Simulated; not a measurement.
# The cost of calculations on SiHSO

SiHSO (SMILES [Si]=[O+]S) has 4 atoms, and is taken here with a charge of +1 and with spin multiplicity 1. A run at the CCSD(T)/def2-TZVPP level (129 basis functions) finished in 5.1 s, on 1 thread of an Intel Xeon 6975P-C (Granite Rapids).

Neighbour distances: S–O 1.69 Å, Si–O 1.58 Å, S–H 1.36 Å. Single points, computed with an electronic-structure code. Each one ran with 1 thread of an Intel Xeon 6975P-C (Granite Rapids).
- PBE0 (def2-TZVPD, 138 functions; also forces): 2.2 s; energy −762.90917 hartree, HOMO–LUMO gap 4.17 eV
- CCSD(T) (def2-TZVPP, 129 functions; 11 frozen orbitals): 5.1 s; energy −762.20943 hartree, correlation energy −0.52805 hartree

No cost ratio is given, since the runs differ in settings.

Another geometry was used too. Neighbour distances: S–O 1.69 Å, Si–O 1.55 Å, S–H 1.35 Å. Single point, computed with an electronic-structure code. Settings: def2-SVP (55 functions); no search from other starts. r²SCAN-D4 took 0.66 s on 1 thread of an Intel Xeon 6975P-C (Granite Rapids). Result: energy −762.82012 hartree, HOMO–LUMO gap 2.78 eV.

The CCSD(T)/def2-TZVPP run was launched with `dft run input.yaml --threads 1 --pin off --max-ram 2610MiB --events-out events.jsonl --progress --plain --runs-dir runs`.

Times are wall-clock times, each measured once on a host shared with other jobs, which makes it rough. The program was a development build of December 2026, and later builds may differ in speed. Unless noted, its times include a search for a lower state from other starts. Results belong to these settings; their convergence is not shown here.
